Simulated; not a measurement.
What PBEsol and HSE06 cost for MgCd15O16

The system is a periodic cell of composition MgCd15O16. A run at the HSE06+SOC level (128 atoms, 1×1×1 k mesh) finished in 16 min, on one NVIDIA GB200 GPU and 8 threads of an Arm Neoverse V2.

Cell: 128 atoms, space group R3, edges of 13.196 Å, angles of 60°, 12.69 Å³ per atom. Single point with forces, populations and analysis of states, computed with an electronic-structure code. Settings: plane waves to 420 eV with PAW; a 1×1×1 k mesh; noncollinear spin. HSE06+SOC took 16 min on one NVIDIA GB200 GPU and 8 threads of an Arm Neoverse V2. Result: gap 1.06 eV, largest force 0.059 eV/Å.

Starting cell: 128 atoms, edges of 13.186 Å, angles of 60°, 12.67 Å³ per atom. Relaxation of the atoms and part of the cell, run with an electronic-structure code. Further output: populations. Settings: plane waves to 420 eV with PAW; a 1×1×1 shifted k mesh; no spin polarisation. PBEsol took 8.3 s on one NVIDIA GB200 GPU and 8 threads of an Arm Neoverse V2. Result: relaxed volume 12.69 Å³/atom, gap 1.10 eV.

The HSE06+SOC run was launched with:
    dft run in.yaml --threads 8 --pin off --max-ram 118750MiB --runs-dir r --events-out ev --progress --plain --backend cuda --devices 0, --max-vram 170GiB

Each time is the wall time of a single run on a host shared with other jobs, which makes it rough. Other jobs may have used the GPU too. The program was a development build of December 2026, and later builds may differ in speed. With spin, its times can include a search for a lower state. Gaps are read on the k mesh, which can miss the band edges. Results belong to these settings; their convergence is not shown here.
